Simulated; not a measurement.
Timings for CHGeSi: PBE, CCSDT(Q) and more

CHGeSi has 4 atoms, and is taken here with a charge of +1 and with spin multiplicity 5, which need not be its ground state. A run at the CCSDT(Q)/cc-pVDZ level (64 basis functions) needed 61 s, on 1 thread of an Arm Neoverse V1. Every run below took under five minutes.

Neighbour distances: Ge–Si 2.25 Å, Si–C 1.74 Å, Ge–H 1.79 Å, Si–H 1.70 Å. Single points, computed with an electronic-structure code. Settings: cc-pVDZ (64 functions). Each run used 1 thread of an Arm Neoverse V1.

Method    Energy (hartree)  Correlation energy (hartree)  Wall time  Notes
PBE       −2404.10300       –                             2.3 s      unrestricted
revPBE    −2404.39470       –                             2.3 s      unrestricted
r²SCAN    −2404.55665       –                             7.5 s      unrestricted; also forces
HF        −2402.24429       –                             3.8 s      unrestricted
B3LYP     −2404.67133       –                             3.4 s      unrestricted
r²SCANh   −2404.54497       –                             7.0 s      unrestricted
ωB97M-V   −2404.45875       –                             18 s       unrestricted; also forces
B2PLYP    −2404.02456       –                             3.8 s      20 frozen orbitals; unrestricted
MP2       −2402.45350       −0.21404                      6.0 s      15 frozen orbitals; restricted open-shell
RPA@PBE   −2402.60732       −0.41494                      3.7 s      20 frozen orbitals; unrestricted
CCSD(T)   −2402.49101       −0.24671                      19 s       20 frozen orbitals; unrestricted
CCSDT(Q)  −2402.49459       −0.25029                      61 s       20 frozen orbitals; unrestricted

No ratio to PBE is drawn for the higher levels, because of different settings or searches for a lower state. CCSDT(Q) lies 3.58 millihartree below CCSD(T).

The CCSDT(Q) run was launched with:
    dft run in.yaml --threads 1 --pin off --events-out ev --progress --plain --max-ram 2393MiB

Each time is the wall time of a single run on a host shared with other jobs, which makes it rough. The program was a development build of December 2026, and later builds may differ in speed. Unless noted, its times include a search for a lower state from other starts. Results belong to these settings; their convergence is not shown here.
